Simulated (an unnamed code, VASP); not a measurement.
# In3Al13N16: PBEsol and HSE06

The system is an interface cell of composition In3Al13N16. A run at the HSE06 level (32 atoms, 4×4×1 k mesh) needed 2.4 min in the unnamed code, on 7 threads of an Arm Neoverse V2.

Cell: 32 atoms, edges of 3.537, 3.537 and 33.386 Å, angles of 90°, 90° and 120°. Single point with forces, populations and analysis of states, computed with the unnamed code. Settings: plane waves to 420 eV with PAW; a 4×4×1 k mesh; no spin polarisation. HSE06 took 2.4 min on 7 threads of an Arm Neoverse V2. Result: gap 2.06 eV, largest force 0.206 eV/Å.

The cell is the same as above. Single point with forces and stress, computed with VASP 6.6.1. Settings: plane waves to 520 eV with PAW (Al, In_d, N); a 6×6×1 k mesh; no spin polarisation. PBEsol result: gap 0.95 eV, largest force 0.020 eV/Å.

A busy host probably lengthened the run of PBEsol.

The HSE06 run was launched with `dft run in.yaml --threads 7 --pin off --max-ram 13300MiB --runs-dir r --events-out ev --progress --plain`.

Each time is the wall time of a single run on a host shared with other jobs, which makes it rough. The unnamed code was a development build of December 2026, and later builds may differ in speed. Gaps lie between the cell's highest filled and lowest empty level on the k mesh. Results belong to these settings; their convergence is not shown here.
